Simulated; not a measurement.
# The cost of calculations on GaAlH2Cl2

GaAlH2Cl2 has 6 atoms, and is taken here as neutral and with spin multiplicity 3, which need not be its ground state. A run at the PBE0/def2-TZVPD level (207 basis functions) took 56 s, on 1 thread of an Arm Neoverse N1. Every run below took under a minute.

Neighbour distances: Ga–Cl 2.55 Å, Al–Cl 2.29 Å, Al–H 1.58 Å. Single point, run with an electronic-structure code. Settings: def2-TZVPD (207 functions); unrestricted. PBE0 took 56 s on 1 thread of an Arm Neoverse N1. Result: energy −3088.27290 hartree.

Another geometry was used too. Neighbour distances: Ga–Cl 2.53 Å, Al–Cl 2.16 Å, Al–H 1.55 Å. Single point, run with an electronic-structure code. Settings: def2-SVP (96 functions); unrestricted; no search from other starts. r²SCAN-D4 took 14 s on 1 thread of an Arm Neoverse N1. Result: energy −3088.20331 hartree.

The PBE0/def2-TZVPD run was launched with `dft run input.yaml --threads 1 --pin off --max-ram 2610MiB --events-out events.jsonl --progress --plain --runs-dir runs`.

Times are wall-clock times, each measured once on a host shared with other jobs, which makes it rough. The times of the program are those of a development build of December 2026. Unless noted, its times include a search for a lower state from other starts. Results belong to these settings; their convergence is not shown here.
